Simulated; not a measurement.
# Zr31MoO64 at 2 levels of theory: results, times and hardware

The system is a supercell of composition Zr31MoO64 with a charge of −1 per cell. A run at the HSE06 level (96 atoms, 1×1×1 shifted k mesh) needed 82 s, on one NVIDIA GB200 GPU and 8 threads of an Arm Neoverse V2. Every run below took under five minutes.

Cell: 96 atoms, edges of 10.256, 10.423 and 10.590 Å, angles of 90°, 99.6° and 90°, 11.63 Å³ per atom. Single point with forces, populations and analysis of states, run with an electronic-structure code. Settings: plane waves to 420 eV with PAW; a 1×1×1 shifted k mesh; spin-polarised; symmetry off. HSE06 took 82 s on one NVIDIA GB200 GPU and 8 threads of an Arm Neoverse V2. Result: gap 1.39 eV, largest force 0.823 eV/Å, net moment 1.00 μB.

The forces show that the atoms are well away from equilibrium.

Starting cell: 96 atoms, edges of 10.256, 10.423 and 10.590 Å, angles of 90°, 99.6° and 90°, 11.63 Å³ per atom. Its atoms' positions may differ from those above. Relaxation of the atoms, computed with an electronic-structure code. Further output: populations. Settings: plane waves to 420 eV with PAW; a 1×1×1 shifted k mesh; spin-polarised; symmetry off. PBEsol took 11 s on one NVIDIA GB200 GPU and 8 threads of an Arm Neoverse V2. Result: gap 0.36 eV, net moment 1.00 μB.

The HSE06 run was launched with `dft run in.yaml --threads 8 --pin off --max-ram 118750MiB --runs-dir r --events-out ev --progress --plain --backend cuda --devices 0, --max-vram 170GiB`.

Times are wall-clock times, each measured once on a shared host, where other jobs can slow it. Other jobs may have used the GPU too. The times of the program are those of a development build of December 2026. With spin, its times can include a search for a lower state. Gaps lie between the cell's highest filled and lowest empty level on the k mesh. Results belong to these settings; their convergence is not shown here.
